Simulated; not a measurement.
# What r²SCAN and CCSD(T) cost for CHGeSi

CHGeSi (SMILES [CH]1=[Ge]=[Si-]1) has 4 atoms, and is taken here with a charge of −1 and with spin multiplicity 1. A run at the CCSD(T)/def2-TZVPPD level (156 basis functions) needed 17 s, on 2 threads of an Arm Neoverse V2. Every run below took under a minute.

Neighbour distances: Ge–Si 2.44 Å, Ge–C 1.91 Å, Si–C 1.80 Å, C–H 1.10 Å. Single points, computed with an electronic-structure code. Each one ran with 2 threads of an Arm Neoverse V2.

| Method | Basis | Energy (hartree) | Correlation energy (hartree) | HOMO–LUMO gap (eV) | Wall time | Notes |
| --- | --- | --- | --- | --- | --- | --- |
| PBE0 | def2-TZVPD (143 functions) | −2404.77007 | – | 3.26 | 2.1 s | also forces |
| CCSD(T) | def2-TZVPPD (156 functions) | −2403.27179 | −0.55860 | – | 17 s | 15 frozen orbitals |

No cost ratio is given, since the runs differ in settings. The highest filled level lies above zero in at least one run, where the extra charge is then held only by the finite basis.

Another geometry was used too. Neighbour distances: Ge–Si 2.36 Å, Ge–C 1.86 Å, Si–C 1.81 Å, C–H 1.11 Å. Single point, run with an electronic-structure code. Settings: def2-SVPD (90 functions); no search from other starts. r²SCAN-D4 took 1.1 s on 2 threads of an Arm Neoverse V2. Result: energy −2404.74326 hartree.

The CCSD(T)/def2-TZVPPD run was launched with `dft run input.yaml --threads 2 --pin off --max-ram 4350MiB --events-out events.jsonl --progress --plain --runs-dir runs`.

Each time is the wall time of a single run on a host shared with other jobs, which makes it rough. The times of the program are those of a development build of December 2026. Unless noted, its times include a search for a lower state from other starts. The results hold for the settings shown, and need not be converged.
